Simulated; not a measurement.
# Ga4H12O12 at 3 levels of theory: results, times and hardware

Ga4H12O12 has 28 atoms, and is taken here with a charge of −1 and with spin multiplicity 2. A run at the PBE0-D4/def2-TZVP level (636 basis functions) needed 8.0 s, on one NVIDIA H100 GPU and 2 threads of an AMD EPYC 7R13 (Zen 3). Every run below took under a minute.

Neighbour distances: Ga–Ga 2.92 to 3.01 Å, Ga–O 1.78 to 2.10 Å, O–H 0.96 to 1.00 Å. Single points, run with an electronic-structure code. Settings: def2-TZVP (636 functions); unrestricted; no search from other starts; density fitting. Hardware for each run: one NVIDIA H100 GPU and 2 threads of an AMD EPYC 7R13 (Zen 3).
- PBE-D4 (started from an earlier run): 6.0 s; energy −8608.21868 hartree
- BHLYP-D4 (started from an earlier run): 12 s; energy −8609.79272 hartree
- PBE0-D4: 8.0 s; energy −8608.35457 hartree

No ratio to PBE-D4 is drawn for BHLYP-D4 or PBE0-D4, because of different settings or a start from an earlier run. The highest filled level lies above zero in at least one run, where the extra charge is then held only by the finite basis.

The PBE0-D4 run was launched with `dft run in.yaml --threads 2 --pin off --events-out ev --progress --plain --max-ram 32768MiB --backend cuda --devices 0, --max-vram 18GiB`.

Times are wall-clock times, each measured once on a host shared with other jobs, which makes it rough. Other jobs may have used the GPU too. The times of the program are those of a development build of December 2026. Results belong to these settings; their convergence is not shown here.
